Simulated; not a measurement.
# The cost of calculations on Be6

Be6 has 6 atoms, and is taken here as neutral and with spin multiplicity 1. A run at the CCSD(T)/def2-TZVPP level (114 basis functions) finished in 10 s, on 4 threads of an Arm Neoverse V2, building on an earlier run.

Neighbour distances: Be–Be 1.95 to 2.28 Å. Single points, run with an electronic-structure code. Settings: no search from other starts; started from an earlier run. Each one ran with 4 threads of an Arm Neoverse V2.
- PBE (def2-TZVP, 114 functions; also forces): 0.95 s; energy −88.07374 hartree, HOMO–LUMO gap 0.11 eV, dipole 0.95 D
- r²SCAN (def2-TZVP, 114 functions): 1.7 s; energy −88.19011 hartree, HOMO–LUMO gap 0.23 eV
- PBE0 (def2-TZVP, 114 functions): 1.2 s; energy −88.09231 hartree, HOMO–LUMO gap 1.33 eV
- ωB97M-V (def2-TZVP, 114 functions): 9.5 s; energy −88.16893 hartree, HOMO–LUMO gap 4.49 eV
- PBE-QIDH (def2-TZVP, 114 functions; no frozen orbitals): 1.4 s; energy −88.09698 hartree
- CCSD(T) (def2-TZVPP, 114 functions; no frozen orbitals): 10 s; energy −88.06226 hartree, correlation energy −0.52116 hartree

No ratio to PBE/def2-TZVP is drawn for the higher levels, since the runs differ in settings. The T1 diagnostic reaches 0.062, so coupled cluster is less dependable here than usual.

The CCSD(T)/def2-TZVPP run was launched with `dft run in.yaml --threads 4 --pin off --events-out ev --progress --plain --max-ram 3916MiB`.

Each time is the wall time of a single run on a shared host, where other jobs can slow it. The program was a development build of December 2026, and later builds may differ in speed. The results hold for the settings shown, and need not be converged.
